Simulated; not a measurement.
CH2ClSiSn: results and run times by method

CH2ClSiSn (SMILES Cl[Si]1=[Sn-][CH2]1) has 6 atoms, and is taken here with a charge of −1 and with spin multiplicity 1. A run at the r²SCAN-D4/def2-SVPD level (119 basis functions) finished in 2.1 s, on 2 threads of an Arm Neoverse V2. Every run below took under ten seconds.

Neighbour distances include: Sn–Si 2.35 Å, Sn–C 2.39 Å, Si–Cl 2.16 Å, Si–C 1.86 Å. Single points, computed with an electronic-structure code. Hardware for each run: 2 threads of an Arm Neoverse V2.

Method     Basis                      Energy (hartree)  Wall time  Notes
r²SCAN-D4  def2-SVPD (119 functions)  −1003.09685       2.1 s      no search from other starts; core potential
HF         STO-3G (52 functions)      −6741.86002       0.48 s

No ratio is drawn from the two times, since the runs differ in settings.

The r²SCAN-D4/def2-SVPD run was launched with:
    dft run input.yaml --threads 2 --pin off --max-ram 4350MiB --events-out events.jsonl --progress --plain --runs-dir runs

Times are wall-clock times, each measured once on a host shared with other jobs, which makes it rough. The times of the program are those of a development build of December 2026. Unless noted, its times include a search for a lower state from other starts. Results belong to these settings; their convergence is not shown here.
